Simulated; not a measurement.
# Timings for SiHIF: PBE, CCSD(T) and more

SiHIF has 4 atoms, and is taken here with a charge of −1 and with spin multiplicity 1. A run at the CCSD(T)/def2-TZVPPD level (164 basis functions) finished in 51 s, on 2 threads of an Arm Neoverse V1. Every run below took under a minute.

Neighbour distances: Si–I 2.55 Å, Si–F 1.63 Å. No bond of normal length joins SiIF and H, which come within 18.00 Å. Single points, computed with an electronic-structure code. Settings: def2-TZVPPD (164 functions); core potential. Each run used 2 threads of an Arm Neoverse V1.

| Method | Energy (hartree) | Correlation energy (hartree) | HOMO–LUMO gap (eV) | Wall time | Notes |
| --- | --- | --- | --- | --- | --- |
| PBE-D4 | −687.48199 | – | – | 2.1 s |  |
| r²SCAN-D4 | −687.77304 | – | – | 6.0 s |  |
| B3LYP-D4 | −687.84284 | – | – | 3.6 s |  |
| PBE0-D4 | −687.50481 | – | 0.18 | 3.2 s |  |
| ωB97M-V | −687.61785 | – | – | 12 s |  |
| CCSD(T) | −686.50749 | −0.88323 | – | 51 s | 10 frozen orbitals |

With matching settings and hardware, r²SCAN-D4 took about 2.9 times as long as PBE-D4, ωB97M-V about 5.5 times and CCSD(T) about 24 times.

The CCSD(T) run was launched with `dft run in.yaml --threads 2 --pin off --events-out ev --progress --plain --max-ram 4352MiB`.

Times are wall-clock times, each measured once on a host shared with other jobs, which makes it rough. The times of the program are those of a development build of December 2026. Unless noted, its times include a search for a lower state from other starts. Results belong to these settings; their convergence is not shown here.
